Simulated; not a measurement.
# How long does r²SCAN take for La34NO54?

The system is a supercell of composition La34NO54 with a charge of +1 per cell. A run at the r²SCAN level (89 atoms, 1×1×1 k mesh) needed 11 s, on one NVIDIA H100 GPU and 4 threads of an AMD EPYC 7R13 (Zen 3).

Cell: 89 atoms, edges of 11.822, 11.822 and 12.376 Å, angles of 90°, 90° and 120°, 16.83 Å³ per atom. Single points with forces, computed with an electronic-structure code. Settings: no spin polarisation. Hardware for each run: one NVIDIA H100 GPU and 4 threads of an AMD EPYC 7R13 (Zen 3).

| Method | Basis | k mesh | Gap (eV) | Largest force (eV/Å) | Wall time | Notes |
| --- | --- | --- | --- | --- | --- | --- |
| PBE | PAW (an earlier set), 420 eV | 2×2×2 shifted | none | 0.172 | 19 s | started from an earlier run; also populations and analysis of states |
| r²SCAN | PAW (an earlier set), 500 eV | 1×1×1 | none | 0.593 | 11 s |  |

No cost ratio is given, since the runs differ in settings.

Times are wall-clock times, each measured once on a shared host, where other jobs can slow it. Other jobs may have used the GPU too. The program was a development build of December 2026, and later builds may differ in speed. The 1×1×1 mesh is coarse, and a denser one would cost more. Results belong to these settings; their convergence is not shown here.
